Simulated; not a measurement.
# C8H6O: results and run times by method

C8H6O (SMILES C#CC1=CC(=C)OC=C1) has 15 atoms, and is taken here as neutral and with spin multiplicity 1. A run at the r²SCAN-D4/def2-SVP level (156 basis functions) needed 2.1 s, on 4 threads of an Arm Neoverse V1. Every run below took under ten seconds.

Neighbour distances: C–O 1.34 to 1.39 Å, C–C 1.20 to 1.45 Å, C–H 1.05 to 1.08 Å. Single points, run with an electronic-structure code. Hardware for each run: 4 threads of an Arm Neoverse V1.

| Method | Basis | Energy (hartree) | Wall time | Notes |
| --- | --- | --- | --- | --- |
| r²SCAN-D4 | def2-SVP (156 functions) | −383.06061 | 2.1 s | no search from other starts |
| HF | STO-3G (51 functions) | −376.40428 | 0.22 s |  |

No cost ratio is given, since the runs differ in settings.

The r²SCAN-D4/def2-SVP run was launched with `dft run input.yaml --threads 4 --pin off --max-ram 7830MiB --events-out events.jsonl --progress --plain --runs-dir runs`.

Times are wall-clock times, each measured once on a host shared with other jobs, which makes it rough. The program was a development build of December 2026, and later builds may differ in speed. Unless noted, its times include a search for a lower state from other starts. The results hold for the settings shown, and need not be converged.
